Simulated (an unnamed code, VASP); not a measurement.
# How long does HSE06 take for InAl2Sb3?

The system is a crystal of composition InAl2Sb3. A run at the HSE06 level (6 atoms, 4×4×4 k mesh) took 3.6 min in the unnamed code, on 4 threads of an Arm Neoverse V2.

Cell: 6 atoms, space group Imm2, edges of 7.709 Å, angles of 146.4°, 60° and 131.8°, 31.21 Å³ per atom. Single points with forces, stress and bands on a path, run with the unnamed code. Settings: no spin polarisation. Hardware for each run: 4 threads of an Arm Neoverse V2.
- PBE (plane waves to 420 eV with PAW; 8×8×8 mesh; also fields on a grid): 28 s; gap 0.78 eV, pressure 1.3 GPa, largest force 0.052 eV/Å
- r²SCAN (plane waves to 500 eV with PAW; 8×8×8 mesh): 37 s; gap 1.28 eV, pressure 0.0 GPa, largest force 0.001 eV/Å
- HSE06 (plane waves to 420 eV with PAW; 4×4×4 mesh): 3.6 min; gap 1.52 eV, pressure −0.2 GPa, largest force 0.009 eV/Å
- PBE0 (plane waves to 420 eV with PAW; 4×4×4 mesh): 3.6 min; gap 2.12 eV, pressure −0.3 GPa, largest force 0.021 eV/Å

No ratio to PBE is drawn for r²SCAN, HSE06 or PBE0, since the runs differ in settings.

Starting cell: 6 atoms, space group Imm2, edges of 7.777 Å, angles of 146.4°, 60.1° and 131.8°, 32.05 Å³ per atom. Relaxation of cell and atoms, computed with VASP 6.6.1. Settings: plane waves to 550 eV with PAW (Al, In_d, Sb); a 6×6×6 k mesh; no spin polarisation; r²SCAN. Result: relaxed volume 31.26 Å³/atom, gap 1.27 eV.

r²SCAN includes a first relaxation with PBE.

The HSE06 run was launched with `dft run input.yaml --threads 4 --pin off --max-ram 6451MiB --backend cpu --events-out ev --progress --plain --runs-dir out`.

Times are wall-clock times, each measured once on a shared host, where other jobs can slow it. The times of the unnamed code are those of a development build of December 2026. Gaps are read on the k mesh, which can miss the band edges. The results hold for the settings shown, and need not be converged.
